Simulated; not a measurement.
# Timings for Sc2GeO5: PBE and r²SCAN

The system is a periodic cell of composition Sc2GeO5. A run at the r²SCAN level (48 atoms, 3×3×2 k mesh) finished in 24 s, on 4 threads of an AMD EPYC 9R45 (Zen 5). Every run below took under a minute.

Cell: 48 atoms, space group C2/c, edges of 7.572, 7.572 and 10.656 Å, angles of 92.5°, 92.5° and 87.6°, 12.69 Å³ per atom. Single points with forces, stress, populations and field gradients, computed with an electronic-structure code. Settings: a 3×3×2 k mesh; no spin polarisation. Hardware for each run: 4 threads of an AMD EPYC 9R45 (Zen 5).
- PBE (plane waves to 420 eV with PAW; also fields on a grid): 12 s; gap 4.26 eV, pressure 3.6 GPa, largest force 0.020 eV/Å
- r²SCAN (plane waves to 500 eV with PAW): 24 s; gap 4.86 eV, pressure −0.9 GPa, largest force 0.487 eV/Å

No ratio is drawn from the two times, since the runs differ in settings.

The r²SCAN run was launched with `dft run input.yaml --threads 4 --pin off --max-ram 8192MiB --backend cpu --events-out ev --progress --plain --runs-dir out`.

Each time is the wall time of a single run on a shared host, where other jobs can slow it. The program was a development build of December 2026, and later builds may differ in speed. Gaps are read on the k mesh, which can miss the band edges. Results belong to these settings; their convergence is not shown here.
